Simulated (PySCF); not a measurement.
# What mPW1PW91 and WP04 cost for C4H10OSi

C4H10OSi (SMILES C[SiH2]OC1CC1) has 16 atoms, and is taken here as neutral and with spin multiplicity 1. An NMR calculation at the WP04/6-311G** level (176 basis functions) needed 19 s in PySCF, on 1 thread of an Arm Neoverse V1. Every run below took under a minute.

Neighbour distances include: Si–O 1.62 Å, Si–C 1.89 Å, C–O 1.38 Å, C–C 1.50 Å. NMR calculations with field gradients, run with PySCF 2.14.0 (with in-house routines). Settings: density fitting. Hardware for each run: 1 thread of an Arm Neoverse V1.

| Method | Basis | Mean C shielding (ppm) | Mean H shielding (ppm) | HOMO–LUMO gap (eV) | Wall time |
| --- | --- | --- | --- | --- | --- |
| WP04 | 6-311G** (176 functions) | 162.8 | 30.97 | 7.75 | 19 s |
| mPW1PW91 | MINI (44 functions) | 210.8 | 29.49 | 9.84 | 3.9 s |

No cost ratio is given, since the runs differ in settings.

Each time is the wall time of a single run on a host shared with other jobs, which makes it rough. Results belong to these settings; their convergence is not shown here.
